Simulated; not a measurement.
# The cost of calculations on MoCl4

The system is a crystal of composition MoCl4. A run at the r²SCAN level (10 atoms, 4×4×4 k mesh) needed 26 s, on 1 thread of an Intel Xeon 6975P-C (Granite Rapids). Every run below took under five minutes.

Cell: 10 atoms, space group C2/m, edges of 6.738, 6.808 and 6.958 Å, angles of 107.9°, 61° and 119.7°, 24.17 Å³ per atom. Single point with forces and stress, run with an electronic-structure code. Settings: plane waves to 500 eV with PAW; a 4×4×4 k mesh; no spin polarisation. r²SCAN took 26 s on 1 thread of an Intel Xeon 6975P-C (Granite Rapids). Result: no gap, pressure −1.6 GPa, largest force 1.373 eV/Å.

The forces show that the atoms are well away from equilibrium.

Another cell: 10 atoms, space group C2/m, edges of 7.119, 7.119 and 8.305 Å, angles of 125.6°, 125.6° and 59.6°, 26.92 Å³ per atom. Single point with forces, stress and populations, computed with an electronic-structure code. Settings: plane waves to 420 eV with PAW; a 6×6×6 k mesh; spin-polarised. PBE-D3(BJ) took 3.1 min on 2 threads of an Arm Neoverse N1. Result: no gap, pressure −5.6 GPa, largest force 1.533 eV/Å, net moment 2.00 μB.

The forces show that the atoms are well away from equilibrium.

The r²SCAN run was launched with `dft run input.yaml --threads 1 --pin off --max-ram 2560MiB --backend cpu --events-out ev --progress --plain --runs-dir out`.

Times are wall-clock times, each measured once on a host shared with other jobs, which makes it rough. The program was a development build of December 2026, and later builds may differ in speed. With spin, its times can include a search for a lower state. The results hold for the settings shown, and need not be converged.
